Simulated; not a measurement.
# What PBE and PBE0 cost for Cd13H30Se13

Cd13H30Se13 has 56 atoms, and is taken here with a charge of +1 and with spin multiplicity 2. A run at the PBE0-D4/def2-SVP level (969 basis functions) took 71 s, on one NVIDIA H100 GPU and 11 threads of an AMD EPYC 7R13 (Zen 3).

Neighbour distances: Cd–Cd 3.27 Å, Cd–Se 2.62 to 3.17 Å, Cd–H 1.67 to 2.02 Å, Se–H 1.47 to 1.48 Å. Single points, run with an electronic-structure code. Settings: def2-SVP (969 functions); unrestricted; no search from other starts; density fitting; core potential. Hardware for each run: one NVIDIA H100 GPU and 11 threads of an AMD EPYC 7R13 (Zen 3).
- BLYP-D4 (started from an earlier run): 26 s; energy −33414.98185 hartree
- PBE-D4 (started from an earlier run): 22 s; energy −33410.39202 hartree
- PBE0-D4: 71 s; energy −33411.30351 hartree

No ratio to PBE-D4 is drawn for PBE0-D4, since the runs differ in settings.

The PBE0-D4 run was launched with `dft run in.yaml --threads 11 --pin off --events-out ev --progress --plain --max-ram 174080MiB --backend cuda --devices 0, --max-vram 75GiB`.

Times are wall-clock times, each measured once on a shared host, where other jobs can slow it. The program was a development build of December 2026, and later builds may differ in speed. The results hold for the settings shown, and need not be converged.
